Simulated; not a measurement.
Si2H3O2F at 11 levels of theory: results, times and hardware

Si2H3O2F has 8 atoms, and is taken here as neutral and with spin multiplicity 1. A run at the CCSD(T)/def2-TZVPP level (219 basis functions) took 4.4 min, on 2 threads of an Arm Neoverse N1. Every run below took under five minutes.

Neighbour distances: Si–F 1.71 Å, Si–O 1.54 to 1.87 Å, Si–H 1.46 to 1.53 Å, O–H 0.98 Å. Single points, computed with an electronic-structure code. Each one ran with 2 threads of an Arm Neoverse N1.

Method        Basis                       Energy (hartree)  Correlation energy (hartree)  HOMO–LUMO gap (eV)  Dipole (D)  Wall time  Notes
LDA           def2-TZVPP (219 functions)  −827.29223        –                             1.30                –           3.5 s
BLYP-D4       def2-TZVPP (219 functions)  −831.30485        –                             1.37                –           6.0 s
B97M-V        def2-TZVPP (219 functions)  −831.08108        –                             1.61                –           19 s
r²SCAN-D4     def2-TZVPP (219 functions)  −831.14607        –                             1.60                5.08        13 s       also forces
CAM-B3LYP-D4  def2-TZVPP (219 functions)  −831.26646        –                             5.12                –           9.0 s
HSE06-D4      def2-TZVPP (219 functions)  −830.78793        –                             2.17                –           8.5 s
PBE0-D4       def2-TZVPP (219 functions)  −830.81168        –                             2.92                –           7.5 s
B2PLYP        def2-TZVPP (219 functions)  −830.92930        –                             –                   –           14 s       13 frozen orbitals
MP2           def2-QZVPP (401 functions)  −830.07081        −1.03201                      –                   –           44 s       13 frozen orbitals
RPA@PBE       def2-TZVPP (219 functions)  −830.43030        −1.50546                      –                   –           20 s       13 frozen orbitals
CCSD(T)       def2-TZVPP (219 functions)  −830.01653        −1.00861                      –                   –           4.4 min    13 frozen orbitals

At the same numerical settings on the same kind of machine, B2PLYP/def2-TZVPP took about 4.0 times as long as LDA/def2-TZVPP, RPA@PBE/def2-TZVPP about 5.6 times and CCSD(T)/def2-TZVPP about 77 times. No ratio to LDA/def2-TZVPP is drawn for r²SCAN-D4/def2-TZVPP or MP2/def2-QZVPP, since the runs differ in settings.

The CCSD(T)/def2-TZVPP run was launched with:
    dft run in.yaml --threads 2 --pin off --events-out ev --progress --plain --max-ram 4352MiB

Each time is the wall time of a single run on a host shared with other jobs, which makes it rough. The program was a development build of December 2026, and later builds may differ in speed. Unless noted, its times include a search for a lower state from other starts. The results hold for the settings shown, and need not be converged.
